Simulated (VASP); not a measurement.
Timings for Hg3TlS2: PBE and r²SCAN

The system is a crystal of composition Hg3TlS2. A run at the r²SCAN level (6 atoms, 6×6×6 k mesh) finished in 8.8 min in VASP, with 1 MPI rank on an AMD EPYC (Zen 5).

Cell: 6 atoms, space group P-6m2, edges of 5.605, 5.605 and 5.516 Å, angles of 90°, 90° and 120°, 25.01 Å³ per atom. Single points with forces and stress, computed with VASP 6.6.1. Settings: a 6×6×6 k mesh; no spin polarisation. Each one ran with 1 MPI rank on an AMD EPYC (Zen 5).

Method  Basis                      Gap (eV)  Pressure (GPa)  Wall time
PBE     PAW (Hg, S, Tl_d), 500 eV  none      0.1             1.8 min
r²SCAN  PAW (Hg, S, Tl_d), 550 eV  none      −1.5            8.8 min

No cost ratio is given, since the runs differ in settings. The time of r²SCAN includes a first step with PBE, which took 2.0 min.

Each step of the r²SCAN run was launched with:
    mpirun -np 1 vasp_std > vasp.out

Times are wall-clock times, each measured once on a shared host, where other jobs can slow it. Results belong to these settings; their convergence is not shown here.
